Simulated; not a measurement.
How long does r²SCAN take for InSiNH4O?

InSiNH4O has 8 atoms, and is taken here as neutral and with spin multiplicity 1. A run at the r²SCAN-D4/def2-SVP level (92 basis functions) finished in 6.0 s, on 1 thread of an Intel Xeon at 2.5 GHz (Skylake/Cascade Lake). Every run below took under ten seconds.

Neighbour distances include: In–Si 3.15 Å, In–O 2.53 Å, In–N 2.25 Å, Si–O 1.70 Å. Single points, run with an electronic-structure code. Each one ran with 1 thread of an Intel Xeon at 2.5 GHz (Skylake/Cascade Lake).

Method     Basis                    Energy (hartree)  Wall time  Notes
r²SCAN-D4  def2-SVP (92 functions)  −611.87781        6.0 s      no search from other starts; core potential
HF         STO-3G (50 functions)    −6098.40117       1.9 s

No ratio is drawn from the two times, since the runs differ in settings.

The r²SCAN-D4/def2-SVP run was launched with:
    dft run input.yaml --threads 1 --pin off --max-ram 2610MiB --events-out events.jsonl --progress --plain --runs-dir runs

Each time is the wall time of a single run on a host shared with other jobs, which makes it rough. The times of the program are those of a development build of December 2026. Unless noted, its times include a search for a lower state from other starts. The results hold for the settings shown, and need not be converged.
